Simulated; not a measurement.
# NbGa2Al4: results and run times by method

The system is a crystal of composition NbGa2Al4. A run at the r²SCAN level (7 atoms, 8×8×8 k mesh) needed 13 s, on 1 thread of an Intel Xeon 6975P-C (Granite Rapids). Every run below took under five minutes.

Cell: 7 atoms, space group I4/mmm, edges of 5.562 Å, angles of 119.1°, 119.1° and 91.5°, 17.60 Å³ per atom. Single points with forces and stress, run with an electronic-structure code. Settings: an 8×8×8 k mesh; no spin polarisation. Each run used 1 thread of an Intel Xeon 6975P-C (Granite Rapids).

| Method | Basis | Gap (eV) | Pressure (GPa) | Wall time | Notes |
| --- | --- | --- | --- | --- | --- |
| PBE | PAW, 420 eV | none | 0.0 | 77 s | also bands on a path, DOS, Bader charges and populations |
| r²SCAN | PAW, 500 eV | none | −2.3 | 13 s |  |

No cost ratio is given, since the runs differ in settings.

The r²SCAN run was launched with `dft run input.yaml --threads 1 --pin off --max-ram 2560MiB --backend cpu --events-out ev --progress --plain --runs-dir out`.

Each time is the wall time of a single run on a shared host, where other jobs can slow it. The program was a development build of December 2026, and later builds may differ in speed. The results hold for the settings shown, and need not be converged.
